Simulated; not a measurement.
# The cost of calculations on C2H5F3NTa

C2H5F3NTa has 12 atoms, and is taken here as neutral and with spin multiplicity 1. A run at the CCSD(T)/def2-SVP level (141 basis functions) finished in 60 s, on 4 threads of an Arm Neoverse V1, building on an earlier run.

Neighbour distances include: Ta–F 1.90 Å, Ta–N 1.77 Å, C–N 1.43 Å, C–C 1.53 Å. Single points, run with an electronic-structure code. Settings: no search from other starts; core potential; started from an earlier run. Each one ran with 4 threads of an Arm Neoverse V1.

| Method | Basis | Energy (hartree) | Correlation energy (hartree) | HOMO–LUMO gap (eV) | Dipole (D) | Wall time | Notes |
| --- | --- | --- | --- | --- | --- | --- | --- |
| PBE-D4 | def2-TZVP (256 functions) | −490.56521 | – | 4.53 | – | 2.9 s |  |
| r²SCAN-D4 | def2-TZVP (256 functions) | −490.80793 | – | 4.95 | – | 6.5 s |  |
| HF | def2-TZVP (256 functions) | −488.22623 | – | 12.57 | – | 2.8 s |  |
| PBE0-D4 | def2-TZVP (256 functions) | −490.51492 | – | 6.73 | 1.25 | 7.0 s | also forces |
| PBE-QIDH | def2-TZVP (256 functions) | −490.34152 | – | – | – | 9.0 s | 6 frozen orbitals |
| MP2 | def2-TZVP (256 functions) | −489.88785 | −1.66162 | – | – | 4.8 s | 6 frozen orbitals |
| RPA@PBE | def2-TZVP (256 functions) | −490.59466 | −2.47960 | – | – | 9.5 s | 6 frozen orbitals |
| CCSD(T) | def2-SVP (141 functions) | −489.04589 | −1.36455 | – | – | 60 s | 6 frozen orbitals |

No ratio to PBE-D4/def2-TZVP is drawn for the higher levels, because of different settings or a start from an earlier run.

The CCSD(T)/def2-SVP run was launched with `dft run in.yaml --threads 4 --pin off --events-out ev --progress --plain --max-ram 8704MiB`.

Times are wall-clock times, each measured once on a host shared with other jobs, which makes it rough. The program was a development build of December 2026, and later builds may differ in speed. Results belong to these settings; their convergence is not shown here.
